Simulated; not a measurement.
# The cost of calculations on LiGeNH2O

LiGeNH2O has 6 atoms, and is taken here as neutral and with spin multiplicity 1. A run at the r²SCAN-D4/def2-SVP level (79 basis functions) needed 3.3 s, on 2 threads of an Intel Xeon at 2.5 GHz (Skylake/Cascade Lake).

Neighbour distances include: Ge–N 1.64 Å, Li–Ge 2.79 Å, Li–O 1.54 Å, Li–N 2.09 Å. Single points, computed with an electronic-structure code. Hardware for each run: 2 threads of an Intel Xeon at 2.5 GHz (Skylake/Cascade Lake).
- r²SCAN-D4 (def2-SVP, 79 functions; no search from other starts): 3.3 s; energy −2215.27418 hartree, HOMO–LUMO gap 1.18 eV
- HF (STO-3G, 35 functions): 1.4 s; energy −2187.86652 hartree

No cost ratio is given, since the runs differ in settings.

The r²SCAN-D4/def2-SVP run was launched with `dft run input.yaml --threads 2 --pin off --max-ram 4350MiB --events-out events.jsonl --progress --plain --runs-dir runs`.

Each time is the wall time of a single run on a shared host, where other jobs can slow it. The program was a development build of December 2026, and later builds may differ in speed. Unless noted, its times include a search for a lower state from other starts. Results belong to these settings; their convergence is not shown here.
